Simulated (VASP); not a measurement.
LaBi3 at 2 levels of theory: results, times and hardware

The system is a crystal of composition LaBi3. A relaxation of cell and atoms at the r²SCAN level (4 atoms, 5×5×5 k mesh) took 17 min in VASP, with 1 MPI rank on an Intel Xeon.

Starting cell: 4 atoms, space group Fm-3m, edges of 5.629 Å, angles of 60°, 31.52 Å³ per atom. Relaxations of cell and atoms, computed with VASP 6.6.1. Settings: a 5×5×5 k mesh; no spin polarisation. Hardware for each run: 1 MPI rank on an Intel Xeon.

Method  Basis                   Relaxed volume (Å³/atom)  Gap (eV)  Wall time
LDA     PAW (Bi_d, La), 500 eV  30.44                     none      1.9 min
r²SCAN  PAW (Bi_d, La), 550 eV  32.52                     none      17 min

No cost ratio is given, since the runs differ in settings. The time of r²SCAN includes a first relaxation with PBE, which took 4.8 min.

Each step of the r²SCAN run was launched with:
    mpirun -np 1 vasp_std > vasp.out

Times are wall-clock times, each measured once on a host shared with other jobs, which makes it rough. The results hold for the settings shown, and need not be converged.
